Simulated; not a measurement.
# CH3ClFNO: results and run times by method

CH3ClFNO (SMILES CCl.O=NF) has 8 atoms, and is taken here as neutral and with spin multiplicity 1. A run at the B2PLYP/aug-pcseg-1 level (146 basis functions) finished in 18 s, on 1 thread of an Intel Xeon at 2.5 GHz (Skylake/Cascade Lake). Every run below took under a minute.

Neighbour distances: C–Cl 1.78 Å, N–F 1.50 Å, N–O 1.14 Å, C–H 1.08 to 1.09 Å. No bond of normal length joins CH3Cl and NOF, which come within 2.51 Å. Single points, computed with an electronic-structure code. Settings: aug-pcseg-1 (146 functions). Hardware for each run: 1 thread of an Intel Xeon at 2.5 GHz (Skylake/Cascade Lake).

| Method | Energy (hartree) | Wall time | Notes |
| --- | --- | --- | --- |
| PBE | −729.32252 | 6.6 s |  |
| PBEsol | −727.72099 | 7.2 s |  |
| HF | −727.64220 | 2.8 s |  |
| B3LYP-D3(BJ)-ATM | −729.79851 | 10 s |  |
| CAM-B3LYP-D3(BJ)-ATM | −729.69661 | 11 s |  |
| PBE0-D4 | −729.33389 | 8.4 s |  |
| B2PLYP | −729.39479 | 18 s | 9 frozen orbitals |

On like hardware and at like settings, PBE0-D4 took about 1.3 times as long as PBE. No ratio to PBE is drawn for B2PLYP, since the runs differ in settings.

The B2PLYP run was launched with `dft run in.yaml --threads 1 --pin off --max-ram 2610MiB --events-out events.jsonl --progress --plain --runs-dir runs`.

Each time is the wall time of a single run on a shared host, where other jobs can slow it. The times of the program are those of a development build of December 2026. Unless noted, its times include a search for a lower state from other starts. The results hold for the settings shown, and need not be converged.
